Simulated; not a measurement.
# The cost of calculations on C3H8Be

C3H8Be has 12 atoms, and is taken here with a charge of +1 and with spin multiplicity 2. A run at the PBE0-D4/def2-TZVP level (160 basis functions) took 2.0 s, on 4 threads of an Arm Neoverse V2, building on an earlier run. Every run below took under ten seconds.

Neighbour distances: C–C 1.54 Å, Be–C 1.68 to 1.69 Å, C–H 1.11 to 1.12 Å. Single points, computed with an electronic-structure code. Settings: def2-TZVP (160 functions); unrestricted; no search from other starts; started from an earlier run. Each one ran with 4 threads of an Arm Neoverse V2.

| Method | Energy (hartree) | Wall time |
| --- | --- | --- |
| PBE-D4 | −133.36818 | 1.7 s |
| r²SCAN-D4 | −133.48158 | 3.5 s |
| PBE0-D4 | −133.38789 | 2.0 s |

No ratio to PBE-D4 is drawn for r²SCAN-D4 or PBE0-D4, because of a start from an earlier run.

The PBE0-D4 run was launched with `dft run in.yaml --threads 4 --pin off --events-out ev --progress --plain --max-ram 3916MiB`.

Each time is the wall time of a single run on a shared host, where other jobs can slow it. The times of the program are those of a development build of December 2026. Results belong to these settings; their convergence is not shown here.
